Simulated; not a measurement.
# Timings for BHTeOCl: r²SCAN and PBE0

BHTeOCl (SMILES OB(Cl)[Te-]) has 5 atoms, and is taken here with a charge of −1 and with spin multiplicity 3, which need not be its ground state. A run at the PBE0/def2-TZVPD level (191 basis functions) took 94 s, on 2 threads of an Arm Neoverse N1.

Neighbour distances: B–Te 2.14 Å, B–Cl 1.84 Å, B–O 1.37 Å, O–H 0.97 Å. Single point, run with an electronic-structure code. Settings: def2-TZVPD (191 functions); unrestricted; core potential. PBE0 took 94 s on 2 threads of an Arm Neoverse N1. Result: energy −828.77693 hartree.

Another geometry was used too. Neighbour distances: B–Te 2.13 Å, B–Cl 1.84 Å, B–O 1.38 Å, O–H 0.97 Å. Single point, run with an electronic-structure code. Settings: def2-SVPD (113 functions); unrestricted; no search from other starts; core potential. r²SCAN-D4 took 11 s on 2 threads of an Arm Neoverse N1. Result: energy −828.77543 hartree.

The PBE0/def2-TZVPD run was launched with `dft run input.yaml --threads 2 --pin off --max-ram 4350MiB --events-out events.jsonl --progress --plain --runs-dir runs`.

Times are wall-clock times, each measured once on a host shared with other jobs, which makes it rough. The program was a development build of December 2026, and later builds may differ in speed. Unless noted, its times include a search for a lower state from other starts. The results hold for the settings shown, and need not be converged.
